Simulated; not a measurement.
# MgZn32S32 at 2 levels of theory: results, times and hardware

The system is a supercell of composition MgZn32S32 with a charge of +2 per cell. A run at the HSE06 level (65 atoms, 1×1×1 shifted k mesh) finished in 22 s, on one NVIDIA GB200 GPU and 8 threads of an Arm Neoverse V2. Every run below took under a minute.

Cell: 65 atoms, edges of 10.713 Å, angles of 90°, 18.91 Å³ per atom. Single point with forces, populations and analysis of states, run with an electronic-structure code. Settings: plane waves to 420 eV with PAW; a 1×1×1 shifted k mesh; no spin polarisation; symmetry off. HSE06 took 22 s on one NVIDIA GB200 GPU and 8 threads of an Arm Neoverse V2. Result: gap 4.33 eV, largest force 0.251 eV/Å.

Starting cell: 65 atoms, edges of 10.713 Å, angles of 90°, 18.91 Å³ per atom. Its atoms' positions may differ from those above. Relaxation of the atoms, run with an electronic-structure code. Further output: populations. Settings: plane waves to 420 eV with PAW; a 1×1×1 shifted k mesh; no spin polarisation; symmetry off. PBEsol took 3.6 s on one NVIDIA GB200 GPU and 8 threads of an Arm Neoverse V2. Result: gap 2.99 eV.

The HSE06 run was launched with `dft run in.yaml --threads 8 --pin off --max-ram 118750MiB --runs-dir r --events-out ev --progress --plain --backend cuda --devices 0, --max-vram 170GiB`.

Times are wall-clock times, each measured once on a host shared with other jobs, which makes it rough. Other jobs may have used the GPU too. The times of the program are those of a development build of December 2026. Gaps lie between the cell's highest filled and lowest empty level on the k mesh. The results hold for the settings shown, and need not be converged.
